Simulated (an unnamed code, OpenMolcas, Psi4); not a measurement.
# How long does CCSD(T) take for CH6B?

CH6B (SMILES [BH3-]C) has 8 atoms, and is taken here with a charge of −1 and with spin multiplicity 1. A run at the CCSD(T)/def2-TZVP level (98 basis functions) finished in Psi4, on 1 thread of an Intel Xeon 6975P-C (Granite Rapids).

Neighbour distances: B–C 1.65 Å, C–H 1.10 Å, B–H 1.23 Å. Single points, computed with the unnamed code. Settings: STO-3G (16 functions). Each run used 1 thread of an Arm Neoverse V2.

| Method | Energy (hartree) | Correlation energy (hartree) | Wall time | Notes |
| --- | --- | --- | --- | --- |
| PBE | −65.56901 | – | 0.96 s |  |
| revPBE | −65.66973 | – | 0.96 s |  |
| r²SCAN | −65.64039 | – | 2.0 s |  |
| HF | −65.14029 | – | 0.08 s |  |
| HSE06 | −65.59251 | – | 1.2 s |  |
| PBE0 | −65.59844 | – | 0.97 s |  |
| ωB97M-V | −65.64726 | – | 16 s |  |
| B2PLYP | −65.53543 | – | 1.3 s | 2 frozen orbitals |
| MP2 | −65.23630 | −0.09601 | 0.08 s | 2 frozen orbitals |
| RPA@PBE | −65.34468 | −0.20944 | 1.4 s | 2 frozen orbitals |
| CCSD(T) | −65.27382 | −0.13353 | 0.12 s | 2 frozen orbitals |
| CCSDT | −65.27402 | −0.13372 | 0.24 s | 2 frozen orbitals |
| CCSDT(Q) | −65.27404 | −0.13375 | 0.28 s | 2 frozen orbitals |
| CCSDTQ | −65.27404 | −0.13375 | 5.1 s | 2 frozen orbitals |
| full CI | −65.27404 | – | 55 s | 2 frozen orbitals |

On like hardware and at like settings, B2PLYP took about 0.65 times as long as r²SCAN, RPA@PBE about 0.70 times and full CI about 28 times. A ratio under one can come from fewer iterations or a quieter host. No ratio to r²SCAN is drawn for some of the others, because of different settings or a very short run. CCSDTQ lies 0.22 millihartree below CCSD(T).

The geometry is the same as above. Single points, computed with Psi4 1.11.

| Method | Basis | Energy (hartree) | Correlation energy (hartree) | HOMO–LUMO gap (eV) | Hardware | Notes |
| --- | --- | --- | --- | --- | --- | --- |
| PBE | def2-TZVP (98 functions) | −66.48129 | – | 5.67 | 1 thread, Intel Xeon 6975P-C (Granite Rapids) | also forces |
| HF | def2-SVP (58 functions) | −65.96845 | – | 14.89 | 1 thread, Intel Xeon 6975P-C (Granite Rapids) |  |
| PBE0 | def2-SVP (58 functions) | −66.42298 | – | 8.71 | 1 thread, Intel Xeon 6975P-C (Granite Rapids) | also forces |
| DSD-PBEP86 | def2-TZVP (98 functions) | −66.44130 | – | – | 1 thread, AMD EPYC 7R43 (Zen 3) | 2 frozen orbitals; density fitting for correlation |
| MP2 | def2-SVP (58 functions) | −66.24459 | −0.27614 | – | 1 thread, Intel Xeon 6975P-C (Granite Rapids) | 2 frozen orbitals |
| MP3 | def2-TZVP (98 functions) | −66.39866 | −0.35719 | – | 1 thread, AMD EPYC 7R43 (Zen 3) | 2 frozen orbitals |
| CCSD(T) | def2-TZVP (98 functions) | −66.41464 | −0.37317 | – | 1 thread, Intel Xeon 6975P-C (Granite Rapids) | 2 frozen orbitals |

No ratio to PBE/def2-TZVP is drawn for the higher levels, since the runs differ in hardware or settings. A busy host probably lengthened the runs of HF/def2-SVP and MP2/def2-SVP.

The geometry is the same as above. Single points, run with OpenMolcas 26.06. Hardware for each run: 1 thread of an Arm Neoverse V2.

| Method | Basis | Energy (hartree) | Correlation energy (hartree) | HOMO–LUMO gap (eV) | Notes |
| --- | --- | --- | --- | --- | --- |
| PBE | def2-TZVP (98 functions) | −66.48129 | – | 5.66 | also forces |
| r²SCAN | 6-31+G* (48 functions) | −66.51615 | – | 4.95 | also forces |
| HF | def2-SVP (58 functions) | −65.96845 | – | 14.89 | also forces |
| PBE0 | def2-SVP (58 functions) | −66.42298 | – | 8.71 | also forces |
| MP2 | def2-SVP (58 functions) | −66.24459 | −0.27614 | – | 2 frozen orbitals |

No ratio to PBE/def2-TZVP is drawn for r²SCAN/6-31+G*, PBE0/def2-SVP or MP2/def2-SVP, since the runs differ in settings.

The CCSD(T)/def2-TZVP run was launched with `python run_ase.py`.

Each time is the wall time of a single run on a shared host, where other jobs can slow it. The times of the unnamed code are those of a development build of December 2026. Unless noted, its times include a search for a lower state from other starts. The results hold for the settings shown, and need not be converged.
